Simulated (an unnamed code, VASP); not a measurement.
CaO: results and run times by method

The system is a crystal of composition CaO. A run at the G₀W₀@PBE level (2 atoms, 6×6×6 k mesh) finished in 1.7 min in the unnamed code, on one NVIDIA H100 GPU and 2 threads of an AMD EPYC 7R13 (Zen 3).

Cell: 2 atoms, space group F-43m, edges of 3.686 Å, angles of 60°, 17.71 Å³ per atom. Single points, computed with the unnamed code. Settings: no spin polarisation.

Method      Basis                                k mesh  Gap (eV)  Pressure (GPa)  Correlation energy (eV/atom)  Wall time  Hardware                                            Notes
PBE         PAW, 420 eV                          8×8×8   3.33      1.4             –                             1.2 s      2 threads, Arm Neoverse V2                          also forces, stress, bands on a path and fields on a grid
r²SCAN      PAW, 500 eV                          6×6×6   3.76      0.0             –                             0.85 s     4 threads, Arm Neoverse V1                          also forces and stress
HSE06       PAW, 420 eV                          6×6×6   4.73      0.1             –                             21 s       1 × NVIDIA H100 + 2 threads, AMD EPYC 7R13 (Zen 3)  also forces, stress and bands on a path
PBE0        PAW, 420 eV                          6×6×6   5.44      0.0             –                             24 s       2 threads, Arm Neoverse V1                          also forces, stress, bands on a path and fields on a grid
RPA@PBE     norm-conserving potentials, 1240 eV  6×6×6   –         –               −14.515                       24 min     1 × NVIDIA H100 + 2 threads, AMD EPYC 7R13 (Zen 3)  response to 480 eV, extrapolated
G₀W₀@HSE06  PAW, 420 eV                          6×6×6   5.58      –               –                             4.0 min    1 × NVIDIA H100 + 2 threads, AMD EPYC 7R13 (Zen 3)  194 empty bands; screening to 180 eV; contour deformation
G₀W₀@PBE    PAW, 420 eV                          6×6×6   4.88      –               –                             1.7 min    1 × NVIDIA H100 + 2 threads, AMD EPYC 7R13 (Zen 3)  376 empty bands; screening to 260 eV; contour deformation
G₀W₀@PBE0   PAW, 420 eV                          6×6×6   5.83      –               –                             2.4 min    1 × NVIDIA H100 + 2 threads, AMD EPYC 7R13 (Zen 3)  194 empty bands; screening to 180 eV; contour deformation

No ratio to PBE is drawn for the higher levels, since the runs differ in hardware and settings. The 5.58 eV of G₀W₀@HSE06 is a quasiparticle gap; its starting point has 4.73 eV.

Starting cell: 2 atoms, space group F-43m, edges of 3.707 Å, angles of 60°, 18.01 Å³ per atom. Relaxations of cell and atoms, run with VASP 6.6.1. Settings: plane waves to 600 eV with PAW (Ca_sv, O); an 8×8×8 k mesh; no spin polarisation. Hardware for each run: 1 MPI rank on an AMD EPYC 9R45 (Zen 5).

Method  Relaxed volume (Å³/atom)  Gap (eV)
PBEsol  17.46                     3.25
r²SCAN  17.88                     3.70

The cell relaxes to 17.88 Å³ per atom with r²SCAN, against 17.46 with PBEsol.

Starting cell: 2 atoms, space group F-43m, edges of 3.686 Å, angles of 60°, 17.71 Å³ per atom. Relaxation of cell and atoms, computed with the unnamed code. Further output: fields on a grid. Settings: plane waves to 420 eV with PAW; a 6×6×6 k mesh; no spin polarisation. HSE06 took 26 s on 2 threads of an Arm Neoverse V1. Result: relaxed volume 17.72 Å³/atom, gap 4.73 eV.

The HSE06 (relaxation) run was launched with:
    dft run input.yaml --threads 2 --pin off --max-ram 2211MiB --backend cpu --events-out ev --progress --plain --runs-dir out

Times are wall-clock times, each measured once on a host shared with other jobs, which makes it rough. Other jobs may have used the GPU too. The unnamed code was a development build of December 2026, and later builds may differ in speed. Gaps are read on the k mesh, which can miss the band edges. The results hold for the settings shown, and need not be converged.
